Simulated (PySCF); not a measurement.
# C2H2BCl3Si at 5 levels of theory: results, times and hardware

C2H2BCl3Si (SMILES C#C[SiH](Cl)B(Cl)Cl) has 9 atoms, and is taken here as neutral and with spin multiplicity 1. An NMR calculation at the PBE0/6-31G level (83 basis functions) took 9.5 s in PySCF, on 1 thread of an Arm Neoverse V1. Every run below took under a minute.

Neighbour distances include: Si–Cl 2.08 Å, B–Cl 1.74 Å, Si–C 1.83 Å, B–Si 2.02 Å. NMR calculations, run with PySCF 2.14.0 (with in-house routines). Settings: density fitting. Each run used 1 thread of an Arm Neoverse V1.
- BLYP (pcSseg-1, 157 functions): 20 s; mean C shielding 82.6 ppm, mean H shielding 27.53 ppm, HOMO–LUMO gap 3.66 eV
- KT2 (pcSseg-1, 157 functions): 21 s; mean C shielding 95.3 ppm, mean H shielding 27.07 ppm, HOMO–LUMO gap 3.64 eV
- B97-2 (pcSseg-1, 157 functions): 16 s; mean C shielding 90.6 ppm, mean H shielding 27.51 ppm, HOMO–LUMO gap 5.44 eV
- LC-ωPBE (pcSseg-1, 157 functions): 30 s; mean C shielding 87.6 ppm, mean H shielding 27.51 ppm, HOMO–LUMO gap 10.54 eV
- PBE0 (6-31G, 83 functions; also field gradients): 9.5 s; mean C shielding 111.3 ppm, mean H shielding 28.65 ppm, HOMO–LUMO gap 5.56 eV

On like hardware and at like settings, LC-ωPBE/pcSseg-1 took about 1.5 times as long as BLYP/pcSseg-1. No ratio to BLYP/pcSseg-1 is drawn for PBE0/6-31G, since the runs differ in settings.

Each time is the wall time of a single run on a host shared with other jobs, which makes it rough. Results belong to these settings; their convergence is not shown here.
